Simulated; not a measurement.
Timings for ZnIn31P32H: PBE, HSE06 and more

The system is a supercell of composition ZnIn31P32H. A relaxation of the atoms at the HSE06 level (65 atoms, 1×1×1 k mesh) needed 17 min, on 8 threads of an Arm Neoverse V1.

Starting cell: 65 atoms, edges of 11.722 Å, angles of 90°, 24.78 Å³ per atom. Relaxations of the atoms, computed with an electronic-structure code. Settings: no spin polarisation. Each one ran with 8 threads of an Arm Neoverse V1.

Method  Basis        k mesh         Gap (eV)  Wall time
PBE     PAW, 420 eV  1×1×1          0.72      60 s
r²SCAN  PAW, 500 eV  2×2×2 shifted  2.09      7.2 min
HSE06   PAW, 420 eV  1×1×1          1.56      17 min

No ratio to PBE is drawn for r²SCAN or HSE06, because of different settings or possibly different numbers of steps. The gap is 0.84 eV wider with HSE06 than with PBE.

The HSE06 run was launched with:
    dft run input.yaml --threads 8 --pin off --max-ram 20480MiB --backend cpu --events-out ev --progress --plain --runs-dir out

Times are wall-clock times, each measured once on a host shared with other jobs, which makes it rough. The times of the program are those of a development build of December 2026. Gaps lie between the cell's highest filled and lowest empty level on the k mesh. The results hold for the settings shown, and need not be converged.
